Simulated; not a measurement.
# The cost of calculations on Sn2H

Sn2H has 3 atoms, and is taken here with a charge of +1 and with spin multiplicity 1. A run at the CCSD(T)/def2-TZVPP level (114 basis functions) needed 8.0 s, on 4 threads of an Arm Neoverse V1, building on an earlier run. Every run below took under ten seconds.

Neighbour distances: Sn–Sn 2.74 Å, Sn–H 1.97 Å. Single points, computed with an electronic-structure code. Settings: core potential. Each run used 4 threads of an Arm Neoverse V1.
- PBE-D4 (def2-TZVP, 106 functions; no search from other starts; started from an earlier run): 1.1 s; energy −428.92196 hartree
- r²SCAN-D4 (def2-TZVP, 106 functions; no search from other starts; started from an earlier run): 1.9 s; energy −429.07322 hartree, HOMO–LUMO gap 0.08 eV
- PBE0-D4 (def2-TZVP, 106 functions): 2.4 s; energy −428.93268 hartree, HOMO–LUMO gap 1.40 eV
- CCSD(T) (def2-TZVPP, 114 functions; 8 frozen orbitals; no search from other starts; started from an earlier run): 8.0 s; energy −427.62717 hartree, correlation energy −0.59804 hartree

No ratio to PBE-D4/def2-TZVP is drawn for r²SCAN-D4/def2-TZVP, PBE0-D4/def2-TZVP or CCSD(T)/def2-TZVPP, because of different settings or a start from an earlier run. A busy host probably lengthened the run of CCSD(T)/def2-TZVPP.

The CCSD(T)/def2-TZVPP run was launched with `dft run in.yaml --threads 4 --pin off --events-out ev --progress --plain --max-ram 3916MiB`.

Times are wall-clock times, each measured once on a shared host, where other jobs can slow it. The program was a development build of December 2026, and later builds may differ in speed. Unless noted, its times include a search for a lower state from other starts. Results belong to these settings; their convergence is not shown here.
